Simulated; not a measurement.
# CH3AlCl: results and run times by method

CH3AlCl has 6 atoms, and is taken here as neutral and with spin multiplicity 2. A run at the CCSD(T)/def2-TZVPP level (157 basis functions) needed 45 s, on 2 threads of an Intel Xeon Platinum 8488C (Sapphire Rapids). Every run below took under a minute.

Neighbour distances include: Al–Cl 2.72 Å, Al–C 1.83 Å, Cl–H 1.28 Å, Al–H 1.59 Å. Single points, computed with an electronic-structure code. Settings: def2-TZVPP (157 functions); unrestricted. Each run used 2 threads of an Intel Xeon Platinum 8488C (Sapphire Rapids).

| Method | Energy (hartree) | Correlation energy (hartree) | Wall time | Notes |
| --- | --- | --- | --- | --- |
| PBE-D4 | −742.04542 | – | 2.8 s |  |
| r²SCAN-D4 | −742.34307 | – | 8.0 s |  |
| B3LYP-D4 | −742.47124 | – | 4.0 s |  |
| PBE0-D4 | −742.10650 | – | 6.0 s |  |
| ωB97M-V | −742.35205 | – | 17 s |  |
| CCSD(T) | −741.40703 | −0.45785 | 45 s | 11 frozen orbitals |

No ratio to PBE-D4 is drawn for the higher levels, because of different settings or searches for a lower state. ⟨S²⟩ of the unrestricted determinant reaches 1.56, against 0.75 for a pure spin state. The T1 diagnostic reaches 0.060, so coupled cluster is less dependable here than usual.

The CCSD(T) run was launched with `dft run in.yaml --threads 2 --pin off --events-out ev --progress --plain --max-ram 4352MiB`.

Each time is the wall time of a single run on a host shared with other jobs, which makes it rough. The program was a development build of December 2026, and later builds may differ in speed. Unless noted, its times include a search for a lower state from other starts. The results hold for the settings shown, and need not be converged.
